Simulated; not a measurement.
# How long does r²SCAN take for C7H11?

C7H11 (SMILES C=C[C+]1CCCC1) has 18 atoms, and is taken here with a charge of +1 and with spin multiplicity 1. A run at the r²SCAN-D4/def2-SVP level (153 basis functions) took 1.7 s, on 4 threads of an Arm Neoverse V2.

Neighbour distances: C–C 1.35 to 1.53 Å, C–H 1.08 to 1.10 Å. Single points, run with an electronic-structure code. Each run used 4 threads of an Arm Neoverse V2.
- r²SCAN-D4 (def2-SVP, 153 functions; no search from other starts): 1.7 s; energy −272.69336 hartree
- HF (STO-3G, 46 functions): 0.16 s; energy −268.02678 hartree

No ratio is drawn from the two times, since the runs differ in settings.

The r²SCAN-D4/def2-SVP run was launched with `dft run input.yaml --threads 4 --pin off --max-ram 7830MiB --events-out events.jsonl --progress --plain --runs-dir runs`.

Times are wall-clock times, each measured once on a host shared with other jobs, which makes it rough. The program was a development build of December 2026, and later builds may differ in speed. Unless noted, its times include a search for a lower state from other starts. The results hold for the settings shown, and need not be converged.
